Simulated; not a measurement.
# The cost of calculations on CH6SiTe

CH6SiTe has 9 atoms, and is taken here with a charge of +1 and with spin multiplicity 2. A run at the CCSD(T)/def2-SVP level (88 basis functions) finished in 98 s, on 1 thread of an Arm Neoverse V1. Every run below took under five minutes.

Neighbour distances include: Si–Te 2.50 Å, Si–C 1.87 Å, Te–H 1.66 Å, Si–H 1.49 Å. Single points, computed with an electronic-structure code. Settings: def2-SVP (88 functions); unrestricted; core potential. Each run used 1 thread of an Arm Neoverse V1.

| Method | Energy (hartree) | Correlation energy (hartree) | Wall time | Notes |
| --- | --- | --- | --- | --- |
| PBE | −598.58838 | – | 13 s |  |
| SVWN5 | −596.85018 | – | 6.9 s |  |
| r²SCAN | −598.86209 | – | 27 s |  |
| HF | −596.90898 | – | 4.5 s |  |
| B3LYP | −598.92310 | – | 19 s |  |
| PBE0 | −598.64806 | – | 19 s |  |
| ωB97M-V | −598.71812 | – | 2.8 min |  |
| MP2 | −597.25488 | −0.34590 | 4.8 s | 10 frozen orbitals |
| CCSD(T) | −597.31744 | −0.40847 | 98 s | 10 frozen orbitals |

No ratio to PBE is drawn for the higher levels, because of different settings or searches for a lower state. MP2 gives 85 % of the correlation energy of CCSD(T).

The CCSD(T) run was launched with `dft run in.yaml --threads 1 --pin off --max-ram 2610MiB --events-out events.jsonl --progress --plain --runs-dir runs`.

Each time is the wall time of a single run on a shared host, where other jobs can slow it. The times of the program are those of a development build of December 2026. Unless noted, its times include a search for a lower state from other starts. The results hold for the settings shown, and need not be converged.
